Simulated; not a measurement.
# How long does CCSDT(Q) take for CH2P?

CH2P has 4 atoms, and is taken here with a charge of +1 and with spin multiplicity 3, which need not be its ground state. A run at the CCSDT(Q)/cc-pVDZ level (42 basis functions) needed 17 s, on 1 thread of an Arm Neoverse V1. Every run below took under a minute.

Neighbour distances: C–P 1.62 Å, P–H 1.43 Å, C–H 1.08 Å. Single points, run with an electronic-structure code. Hardware for each run: 1 thread of an Arm Neoverse V1.

| Method | Basis | Energy (hartree) | Correlation energy (hartree) | Wall time | Notes |
| --- | --- | --- | --- | --- | --- |
| PBE | cc-pVDZ (42 functions) | −379.94955 | – | 1.7 s | unrestricted |
| r²SCAN | cc-pVDZ (42 functions) | −380.11319 | – | 4.2 s | unrestricted; also forces |
| HF | cc-pVDZ (42 functions) | −379.34373 | – | 0.54 s | unrestricted |
| B3LYP | cc-pVDZ (42 functions) | −380.18469 | – | 1.4 s | unrestricted |
| r²SCAN0 | cc-pVDZ (42 functions) | −380.10615 | – | 3.4 s | unrestricted |
| ωB97M-V | cc-pVDZ (42 functions) | −380.12386 | – | 6.5 s | unrestricted; also forces |
| PBE-QIDH | cc-pVDZ (42 functions) | −379.86929 | – | 2.5 s | 6 frozen orbitals; unrestricted |
| MP2 | 6-31G* (38 functions) | −379.50191 | −0.18639 | 1.3 s | no frozen orbitals; restricted open-shell |
| RPA@PBE | cc-pVDZ (42 functions) | −379.68291 | −0.36114 | 3.1 s | 6 frozen orbitals; unrestricted |
| CCSD(T) | cc-pVDZ (42 functions) | −379.56743 | −0.22370 | 5.5 s | 6 frozen orbitals; unrestricted; also forces |
| CCSDT | cc-pVDZ (42 functions) | −379.56898 | −0.22524 | 7.0 s | 6 frozen orbitals; unrestricted; no search from other starts |
| CCSDT(Q) | cc-pVDZ (42 functions) | −379.56943 | −0.22570 | 17 s | 6 frozen orbitals; unrestricted |

No ratio to PBE/cc-pVDZ is drawn for the higher levels, because of different settings or searches for a lower state. CCSDT(Q)/cc-pVDZ lies 2.00 millihartree below CCSD(T)/cc-pVDZ.

The CCSDT(Q)/cc-pVDZ run was launched with `dft run in.yaml --threads 1 --pin off --events-out ev --progress --plain --max-ram 2393MiB`.

Each time is the wall time of a single run on a host shared with other jobs, which makes it rough. The program was a development build of December 2026, and later builds may differ in speed. Unless noted, its times include a search for a lower state from other starts. The results hold for the settings shown, and need not be converged.
